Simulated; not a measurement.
# What PBE and PBE0 cost for C2H10BP

C2H10BP has 14 atoms, and is taken here with a charge of +1 and with spin multiplicity 2. A run at the PBE0-D4/pcseg-2 level (264 basis functions) finished in 38 s, on 4 threads of an Arm Neoverse V1. Every run below took under a minute.

Neighbour distances include: B–P 1.97 Å, B–C 1.61 Å, P–H 1.41 Å, C–H 1.10 Å. Single point with forces, computed with an electronic-structure code. Settings: pcseg-2 (264 functions); restricted open-shell. PBE0-D4 took 38 s on 4 threads of an Arm Neoverse V1. Result: energy −447.84986 hartree.

Another geometry was used too. Neighbour distances include: B–P 1.96 Å, B–C 1.57 to 1.65 Å, P–H 1.38 to 1.47 Å, C–H 1.04 to 1.15 Å. The geometry need not be a minimum. Single point with forces, run with an electronic-structure code. Settings: aug-cc-pVTZ (418 functions); unrestricted. PBE-D3(BJ) took 38 s on 4 threads of an Arm Neoverse V1. Result: energy −447.79393 hartree.

The PBE0-D4/pcseg-2 run was launched with `dft run in.yaml --threads 4 --pin off --events-out ev --progress --plain --max-ram 10444MiB`.

Each time is the wall time of a single run on a host shared with other jobs, which makes it rough. The times of the program are those of a development build of December 2026. Unless noted, its times include a search for a lower state from other starts. Results belong to these settings; their convergence is not shown here.
